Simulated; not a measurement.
# How long does r²SCAN take for Mg2As?

The system is a crystal of composition Mg2As. A relaxation of cell and atoms at the r²SCAN level (6 atoms, 12×12×12 k mesh) finished in 9.0 min, on 1 thread of a virtual AMD Turin (Zen 5).

Starting cell: 6 atoms, space group Immm, edges of 6.856 Å, angles of 147.5°, 131.7° and 59.4°, 21.35 Å³ per atom. Relaxations of cell and atoms, computed with an electronic-structure code. Settings: a 12×12×12 k mesh; no spin polarisation.
- PBE (plane waves to 420 eV with PAW): 4.9 min on 1 thread of an Intel Xeon Platinum 8488C (Sapphire Rapids); relaxed volume 21.26 Å³/atom, no gap
- r²SCAN (plane waves to 500 eV with PAW): 9.0 min on 1 thread of a virtual AMD Turin (Zen 5); relaxed volume 20.82 Å³/atom, no gap

No ratio is drawn from the two times, since the runs differ in hardware and settings.

The r²SCAN run was launched with `dft run input.yaml --threads 1 --pin off --max-ram 3072MiB --backend cpu --events-out ev --progress --plain --runs-dir out`.

Times are wall-clock times, each measured once on a shared host, where other jobs can slow it. The times of the program are those of a development build of December 2026. Results belong to these settings; their convergence is not shown here.
